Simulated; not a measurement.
C6H4 at 8 levels of theory: results, times and hardware

C6H4 has 10 atoms, and is taken here as neutral and with spin multiplicity 1. A run at the CCSD(T)/def2-TZVPP level (242 basis functions) needed 5.4 min, on 4 threads of an Arm Neoverse V2, building on an earlier run. Every run below took under ten minutes.

Neighbour distances: C–C 1.22 to 1.44 Å, C–H 1.07 to 1.09 Å. Single points, computed with an electronic-structure code. Settings: no search from other starts; started from an earlier run. Each run used 4 threads of an Arm Neoverse V2.

Method      Basis                       Energy (hartree)  Correlation energy (hartree)  HOMO–LUMO gap (eV)  Dipole (D)  Wall time  Notes
PBE-D4      def2-TZVP (210 functions)   −230.64589        –                             2.72                3.37        1.6 s      also forces
r²SCAN-D4   def2-TZVP (210 functions)   −230.79777        –                             3.08                –           2.5 s
PBE0-D4     def2-TZVP (210 functions)   −230.65780        –                             4.76                –           2.0 s
r²SCAN0-D4  def2-TZVP (210 functions)   −230.76749        –                             4.98                –           3.0 s
ωB97M-V     def2-TZVP (210 functions)   −230.84513        –                             8.98                –           4.9 s
B2PLYP      def2-TZVP (210 functions)   −230.72967        –                             –                   –           3.2 s      6 frozen orbitals
MP2         def2-TZVP (210 functions)   −230.33307        −0.89973                      –                   –           1.6 s      6 frozen orbitals
CCSD(T)     def2-TZVPP (242 functions)  −230.41798        −0.98333                      –                   –           5.4 min    6 frozen orbitals

No ratio to PBE-D4/def2-TZVP is drawn for the higher levels, since the runs differ in settings.

The CCSD(T)/def2-TZVPP run was launched with:
    dft run in.yaml --threads 4 --pin off --events-out ev --progress --plain --max-ram 4787MiB

Times are wall-clock times, each measured once on a shared host, where other jobs can slow it. The program was a development build of December 2026, and later builds may differ in speed. Results belong to these settings; their convergence is not shown here.
